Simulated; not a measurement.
# Timings for YTiGeAs3: PBE and r²SCAN

The system is a crystal of composition YTiGeAs3. A run at the r²SCAN level (6 atoms, 6×6×6 k mesh) needed 41 s, on 1 thread of an Intel Xeon at 2.7 GHz. Every run below took under five minutes.

Starting cell: 6 atoms, space group R3m, edges of 5.140 Å, angles of 80.7°, 21.83 Å³ per atom. Relaxation of cell and atoms, run with an electronic-structure code. Settings: plane waves to 420 eV with PAW; a 6×6×6 k mesh; no spin polarisation. PBE took 3.3 min on 1 thread of an Intel Xeon at 2.7 GHz. Result: relaxed volume 22.13 Å³/atom, no gap.

Another cell: 6 atoms, space group R3m, edges of 5.152 Å, angles of 81.6°, 22.13 Å³ per atom. Single point with forces and stress, run with an electronic-structure code. Settings: plane waves to 500 eV with PAW; a 6×6×6 k mesh; no spin polarisation. r²SCAN took 41 s on 1 thread of an Intel Xeon at 2.7 GHz. Result: no gap, pressure −1.2 GPa, largest force 0.449 eV/Å.

The r²SCAN run was launched with `dft run input.yaml --threads 1 --pin off --max-ram 2560MiB --backend cpu --events-out ev --progress --plain --runs-dir out`.

Times are wall-clock times, each measured once on a host shared with other jobs, which makes it rough. The times of the program are those of a development build of December 2026. Results belong to these settings; their convergence is not shown here.
